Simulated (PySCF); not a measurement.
# Timings for C12H14O3: KT2 and PBE0

C12H14O3 (SMILES COC(=O)c1ccccc(C(C)C)c1=O) has 29 atoms, and is taken here as neutral and with spin multiplicity 1. A run at the PBE0/6-31G* level (238 basis functions) took 37 s in PySCF, on 1 thread of an AMD EPYC 7B13 (Zen 3). Every run below took under five minutes.

Neighbour distances: C–O 1.21 to 1.42 Å, C–C 1.35 to 1.54 Å, C–H 1.08 to 1.10 Å. Single point, computed with PySCF 2.14.0 (with in-house routines). Settings: 6-31G* (238 functions); density fitting. PBE0 took 37 s on 1 thread of an AMD EPYC 7B13 (Zen 3). Result: energy −690.54679 hartree, HOMO–LUMO gap 4.77 eV, dipole 3.19 D.

The geometry is the same as above. NMR calculation, computed with PySCF 2.14.0 (with in-house routines). Settings: 6-31G* (238 functions); density fitting. KT2 took 2.1 min on 1 thread of an AMD EPYC 7B13 (Zen 3). Result: mean C shielding 97.0 ppm, mean H shielding 28.73 ppm, HOMO–LUMO gap 2.90 eV.

Times are wall-clock times, each measured once on a shared host, where other jobs can slow it. Results belong to these settings; their convergence is not shown here.
